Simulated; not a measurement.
# Timings for C4H8AlN: HF and r²SCAN

C4H8AlN has 14 atoms, and is taken here as neutral and with spin multiplicity 1. A run at the r²SCAN-D4/def2-SVP level (128 basis functions) took 1.7 s, on 2 threads of an Intel Xeon 6975P-C (Granite Rapids). Every run below took under ten seconds.

Neighbour distances include: Al–N 2.03 Å, Al–C 1.99 to 2.01 Å, C–N 1.53 Å, C–C 1.20 to 1.45 Å. Single points, run with an electronic-structure code. Each one ran with 2 threads of an Intel Xeon 6975P-C (Granite Rapids).
- r²SCAN-D4 (def2-SVP, 128 functions; no search from other starts): 1.7 s; energy −453.94818 hartree, HOMO–LUMO gap 5.56 eV
- HF (STO-3G, 42 functions): 0.18 s; energy −446.95032 hartree

No cost ratio is given, since the runs differ in settings.

The r²SCAN-D4/def2-SVP run was launched with `dft run input.yaml --threads 2 --pin off --max-ram 5220MiB --events-out events.jsonl --progress --plain --runs-dir runs`.

Each time is the wall time of a single run on a shared host, where other jobs can slow it. The times of the program are those of a development build of December 2026. Unless noted, its times include a search for a lower state from other starts. The results hold for the settings shown, and need not be converged.
